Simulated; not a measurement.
# Sr2Se: results and run times by method

Sr2Se has 3 atoms, and is taken here as neutral and with spin multiplicity 1. A run at the CCSD(T)/def2-TZVPD level (123 basis functions) finished in 9.0 s, on 4 threads of an Arm Neoverse V1, building on an earlier run. Every run below took under ten seconds.

Neighbour distances: Sr–Sr 3.68 Å, Sr–Se 2.78 Å. Single points, run with an electronic-structure code. Each run used 4 threads of an Arm Neoverse V1.

| Method | Basis | Energy (hartree) | Correlation energy (hartree) | HOMO–LUMO gap (eV) | Wall time | Notes |
| --- | --- | --- | --- | --- | --- | --- |
| BLYP-D4 | def2-TZVP (114 functions) | −2463.02953 | – | 0.80 | 1.4 s | no search from other starts; core potential; started from an earlier run |
| PBE-D3(BJ)-ATM | def2-TZVPP (128 functions) | −2462.68741 | – | – | 2.6 s | core potential |
| r²SCAN-D4 | def2-TZVP (114 functions) | −2463.06438 | – | 0.94 | 3.2 s | no search from other starts; core potential; started from an earlier run |
| HF | STO-3G (62 functions) | −8571.79274 | – | 4.75 | 0.35 s | no search from other starts |
| LC-ωPBE | def2-TZVP (114 functions) | −2462.74291 | – | 4.16 | 1.5 s | no search from other starts; core potential; started from an earlier run |
| r²SCAN0-D4 | def2-TZVP (114 functions) | −2463.01779 | – | 1.71 | 3.6 s | no search from other starts; core potential; started from an earlier run |
| r²SCANh-D4 | def2-TZVP (114 functions) | −2463.04544 | – | 1.25 | 3.2 s | no search from other starts; core potential; started from an earlier run |
| B2PLYP | def2-TZVP (114 functions) | −2462.52075 | – | – | 2.7 s | 9 frozen orbitals; no search from other starts; core potential; started from an earlier run |
| MP2 | def2-TZVP (114 functions) | −2461.24276 | −0.60703 | – | 1.0 s | 9 frozen orbitals; no search from other starts; core potential; started from an earlier run |
| RPA@PBE | def2-TZVP (114 functions) | −2461.51028 | −0.91187 | – | 2.4 s | 9 frozen orbitals; no search from other starts; core potential; started from an earlier run |
| CCSD(T) | def2-TZVPD (123 functions) | −2461.27972 | −0.64351 | – | 9.0 s | 9 frozen orbitals; no search from other starts; core potential; started from an earlier run |

No ratio to PBE-D3(BJ)-ATM/def2-TZVPP is drawn for the higher levels, since the runs differ in settings.

The CCSD(T)/def2-TZVPD run was launched with `dft run in.yaml --threads 4 --pin off --events-out ev --progress --plain --max-ram 3916MiB`.

Each time is the wall time of a single run on a shared host, where other jobs can slow it. The program was a development build of December 2026, and later builds may differ in speed. Unless noted, its times include a search for a lower state from other starts. Results belong to these settings; their convergence is not shown here.
